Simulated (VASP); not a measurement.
# What PBE and r²SCAN cost for Cs2SrYCl6

The system is a crystal of composition Cs2SrYCl6. A run at the r²SCAN level (10 atoms, 6×6×6 k mesh) needed 19 min in VASP, with 1 MPI rank on an Intel Xeon.

Cell: 10 atoms, space group Fm-3m, edges of 7.700 Å, angles of 60°, 32.28 Å³ per atom. Single points with forces, stress and fields on a grid, run with VASP 6.6.1. Settings: a 3×3×3 k mesh; no spin polarisation.
- PBE (plane waves to 520 eV with PAW (Cl, Cs_sv, Sr_sv, Y_sv)): 2.3 min with 1 MPI rank on an Intel Xeon Platinum 8259CL (Cascade Lake); no gap, pressure 1.7 GPa, largest force 0.137 eV/Å
- revPBE (plane waves to 500 eV with PAW (Cl, Cs_sv, Sr_sv, Y_sv)): 89 s with 1 MPI rank on an Intel Xeon; no gap, pressure 3.1 GPa, largest force 0.128 eV/Å

No ratio is drawn from the two times, since the runs differ in hardware and settings.

Another cell: 10 atoms, space group Fm-3m, edges of 7.762 Å, angles of 60°, 33.07 Å³ per atom. Single point with forces and stress, run with VASP 6.6.1. Settings: plane waves to 550 eV with PAW (Cl, Cs_sv, Sr_sv, Y_sv); a 6×6×6 k mesh; no spin polarisation. r²SCAN took 19 min with 1 MPI rank on an Intel Xeon. Result: no gap, pressure 0.4 GPa, largest force 0.147 eV/Å.

The time of r²SCAN includes a first step with PBE, which took 5.7 min.

Each step of the r²SCAN run was launched with `mpirun -np 1 vasp_std > vasp.out`.

Times are wall-clock times, each measured once on a shared host, where other jobs can slow it. The results hold for the settings shown, and need not be converged.
